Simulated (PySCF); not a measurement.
# C9H24AlP: results and run times by method

C9H24AlP (SMILES CC[P+](CC)(CC)[Al-]([CH3])([CH3])[CH3]) has 35 atoms, and is taken here as neutral and with spin multiplicity 1. An NMR calculation at the PBE0/pcSseg-1 level (321 basis functions) took 2.1 min in PySCF, on 1 thread of an Arm Neoverse V1. Every run below took under five minutes.

Neighbour distances include: Al–P 2.50 Å, C–P 1.84 Å, Al–C 1.99 Å, C–C 1.52 Å. NMR calculations, computed with PySCF 2.14.0 (with in-house routines). Settings: pcSseg-1 (321 functions); density fitting. Each run used 1 thread of an Arm Neoverse V1.

| Method | Mean C shielding (ppm) | Mean H shielding (ppm) | HOMO–LUMO gap (eV) | Wall time |
| --- | --- | --- | --- | --- |
| PBE0 | 178.2 | 30.79 | 7.35 | 2.1 min |
| mPW1PW91 | 177.3 | 30.84 | 7.39 | 1.9 min |

No cost ratio is given, since the runs differ in settings.

Each time is the wall time of a single run on a host shared with other jobs, which makes it rough. The results hold for the settings shown, and need not be converged.
